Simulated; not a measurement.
HfSi5 at 3 levels of theory: results, times and hardware

HfSi5 has 6 atoms, and is taken here with a charge of −1 and with spin multiplicity 2. A run at the PBE0-D4/def2-TZVPD level (258 basis functions) needed 29 s, on 4 threads of an Arm Neoverse V2. Every run below took under a minute.

Neighbour distances: Hf–Si 2.51 to 2.64 Å, Si–Si 2.38 to 2.52 Å. Single points, run with an electronic-structure code. Settings: def2-TZVPD (258 functions); unrestricted; no search from other starts; core potential. Each one ran with 4 threads of an Arm Neoverse V2.

Method     Energy (hartree)  Wall time  Notes
PBE-D4     −1494.87812       10 s       started from an earlier run
r²SCAN-D4  −1495.44519       28 s       started from an earlier run
PBE0-D4    −1494.95138       29 s

No ratio to PBE-D4 is drawn for r²SCAN-D4 or PBE0-D4, because of different settings or a start from an earlier run. The highest filled level lies above zero in at least one run, where the extra charge is then held only by the finite basis.

The PBE0-D4 run was launched with:
    dft run in.yaml --threads 4 --pin off --events-out ev --progress --plain --max-ram 4787MiB

Each time is the wall time of a single run on a shared host, where other jobs can slow it. The program was a development build of December 2026, and later builds may differ in speed. The results hold for the settings shown, and need not be converged.
